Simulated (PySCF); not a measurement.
# C6H6BF2N at 2 levels of theory: results, times and hardware

C6H6BF2N (SMILES Nc1ccccc1B(F)F) has 16 atoms, and is taken here as neutral and with spin multiplicity 1. An NMR calculation at the PBE0/pcSseg-1 level (200 basis functions) needed 27 s in PySCF, on 1 thread of an Arm Neoverse V2. Every run below took under a minute.

Neighbour distances include: B–F 1.32 to 1.33 Å, C–N 1.36 Å, C–C 1.37 to 1.42 Å, B–C 1.54 Å. NMR calculations, computed with PySCF 2.14.0 (with in-house routines). Settings: density fitting. Each run used 1 thread of an Arm Neoverse V2.

| Method | Basis | Mean C shielding (ppm) | Mean H shielding (ppm) | HOMO–LUMO gap (eV) | Wall time | Notes |
| --- | --- | --- | --- | --- | --- | --- |
| B97-2 | STO-3G (56 functions) | 129.4 | 27.27 | 5.53 | 5.2 s |  |
| PBE0 | pcSseg-1 (200 functions) | 54.7 | 25.05 | 4.89 | 27 s | continuum solvent, dichloromethane |

No ratio is drawn from the two times, since the runs differ in settings.

Each time is the wall time of a single run on a shared host, where other jobs can slow it. The results hold for the settings shown, and need not be converged.
